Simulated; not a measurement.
# Timings for Si2PH5O: HF and r²SCAN

Si2PH5O (SMILES O=[SiH2].[SiH]#[PH2]) has 9 atoms, and is taken here as neutral and with spin multiplicity 1. A run at the r²SCAN-D4/def2-SVP level (93 basis functions) finished in 4.8 s, on 1 thread of an Intel Xeon at 2.5 GHz (Skylake/Cascade Lake). Every run below took under ten seconds.

Neighbour distances: Si–P 2.26 Å, Si–O 1.52 Å, P–H 1.38 to 1.39 Å, Si–H 1.45 to 1.49 Å. No bond of normal length joins SiH2O and SiPH3, which come within 2.24 Å. Single points, computed with an electronic-structure code. Each one ran with 1 thread of an Intel Xeon at 2.5 GHz (Skylake/Cascade Lake).

| Method | Basis | Energy (hartree) | Wall time | Notes |
| --- | --- | --- | --- | --- |
| r²SCAN-D4 | def2-SVP (93 functions) | −998.03031 | 4.8 s | no search from other starts |
| HF | STO-3G (37 functions) | −984.72537 | 0.72 s |  |

No cost ratio is given, since the runs differ in settings.

The r²SCAN-D4/def2-SVP run was launched with `dft run input.yaml --threads 1 --pin off --max-ram 2610MiB --events-out events.jsonl --progress --plain --runs-dir runs`.

Times are wall-clock times, each measured once on a host shared with other jobs, which makes it rough. The program was a development build of December 2026, and later builds may differ in speed. Unless noted, its times include a search for a lower state from other starts. Results belong to these settings; their convergence is not shown here.
